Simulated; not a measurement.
# SrSi11O23: results and run times by method

The system is a supercell of composition SrSi11O23. A run at the HSE06 level (35 atoms, 1×1×1 shifted k mesh) needed 24 s, on 8 threads of an Arm Neoverse V1, building on an earlier run.

Cell: 35 atoms, edges of 7.454, 7.454 and 10.042 Å, angles of 70.3°, 70.3° and 71.4°, 13.75 Å³ per atom. Single points with forces, computed with an electronic-structure code. Settings: a 1×1×1 shifted k mesh; no spin polarisation. Each run used 8 threads of an Arm Neoverse V1.
- PBE (plane waves to 550 eV with PAW (an earlier set)): 4.2 s; gap 4.34 eV, largest force 0.026 eV/Å
- r²SCAN (plane waves to 500 eV with PAW (an earlier set)): 6.2 s; gap 4.91 eV, largest force 0.592 eV/Å
- HSE06 (plane waves to 420 eV with PAW (an earlier set); started from an earlier run; also populations and analysis of states): 24 s; gap 6.03 eV, largest force 0.779 eV/Å

No ratio to PBE is drawn for r²SCAN or HSE06, since the runs differ in settings.

The HSE06 run was launched with `dft run input.yaml --threads 8 --pin off --max-ram 19783MiB --backend cpu --events-out ev --progress --plain --runs-dir out`.

Each time is the wall time of a single run on a host shared with other jobs, which makes it rough. The times of the program are those of a development build of December 2026. Gaps lie between the cell's highest filled and lowest empty level on the k mesh. The 1×1×1 mesh is coarse, and a denser one would cost more. The results hold for the settings shown, and need not be converged.
